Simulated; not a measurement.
How long does HSE06 take for LuAg?

The system is a crystal of composition LuAg. A run at the HSE06 level (2 atoms, 6×6×6 k mesh) finished in 45 s, on 2 threads of an Arm Neoverse V1.

Cell: 2 atoms, space group Pm-3m, edges of 3.567 Å, angles of 90°, 22.70 Å³ per atom. Single points with forces and stress, computed with an electronic-structure code. Settings: no spin polarisation. Each one ran with 2 threads of an Arm Neoverse V1.

Method  Basis        k mesh    Gap (eV)  Pressure (GPa)  Wall time  Notes
PBE     PAW, 420 eV  6×6×6     none      0.0             0.95 s
r²SCAN  PAW, 500 eV  10×10×10  none      −2.0            7.8 s      also populations and fields on a grid
HSE06   PAW, 420 eV  6×6×6     none      0.5             45 s       also populations and fields on a grid

No ratio to PBE is drawn for r²SCAN or HSE06, since the runs differ in settings.

The HSE06 run was launched with:
    dft run input.yaml --threads 2 --pin off --max-ram 2662MiB --backend cpu --events-out ev --progress --plain --runs-dir out

Each time is the wall time of a single run on a host shared with other jobs, which makes it rough. The program was a development build of December 2026, and later builds may differ in speed. The results hold for the settings shown, and need not be converged.
